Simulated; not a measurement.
# Timings for B9As2H10: PBE, PBE0 and more

B9As2H10 has 21 atoms, and is taken here as neutral and with spin multiplicity 2. A run at the PBE0-D4/def2-SVP level (240 basis functions) took 29 s, on 4 threads of an Arm Neoverse V1. Every run below took under five minutes.

Neighbour distances: As–As 2.47 Å, B–As 2.07 to 2.25 Å, B–B 1.75 to 1.86 Å, B–H 1.21 to 1.36 Å. Single points, computed with an electronic-structure code. Settings: def2-SVP (240 functions); unrestricted; no search from other starts. Each run used 4 threads of an Arm Neoverse V1.

| Method | Energy (hartree) | Wall time | Notes |
| --- | --- | --- | --- |
| PBE-D4 | −4699.82251 | 17 s | started from an earlier run |
| PBE0-D4 | −4700.01599 | 29 s |  |

No ratio is drawn from the two times, since the runs differ in settings.

The starting geometry is the same as above. Geometry optimisation, run with an electronic-structure code. Settings: def2-SVP (240 functions); unrestricted; no search from other starts. r²SCAN-D4 took 91 s on 4 threads of an Arm Neoverse V1. Result: energy −4700.69834 hartree, dipole 2.63 D.

The PBE0-D4 run was launched with `dft run in.yaml --threads 4 --pin off --events-out ev --progress --plain --max-ram 6963MiB`.

Times are wall-clock times, each measured once on a shared host, where other jobs can slow it. The times of the program are those of a development build of December 2026. The results hold for the settings shown, and need not be converged.
